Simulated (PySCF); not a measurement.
# C3H5F3OSSi: results and run times by method

C3H5F3OSSi (SMILES FC(F)(F)SC=CO[SiH3]) has 14 atoms, and is taken here as neutral and with spin multiplicity 1. An NMR calculation at the PBE0/pcSseg-1 level (192 basis functions) needed 44 s in PySCF, on 1 thread of an Arm Neoverse N1. Every run below took under a minute.

Neighbour distances include: C–S 1.77 to 1.83 Å, Si–O 1.64 Å, C–F 1.33 to 1.34 Å, C–O 1.32 Å. NMR calculations, computed with PySCF 2.14.0 (with in-house routines). Settings: pcSseg-1 (192 functions); density fitting. Each one ran with 1 thread of an Arm Neoverse N1.

| Method | Mean C shielding (ppm) | Mean H shielding (ppm) | HOMO–LUMO gap (eV) | Wall time | Notes |
| --- | --- | --- | --- | --- | --- |
| B97-D | 50.5 | 26.38 | 4.47 | 53 s |  |
| PBE0 | 52.9 | 26.20 | 6.55 | 44 s | also field gradients |

No ratio is drawn from the two times, since the runs differ in settings.

Times are wall-clock times, each measured once on a shared host, where other jobs can slow it. The results hold for the settings shown, and need not be converged.
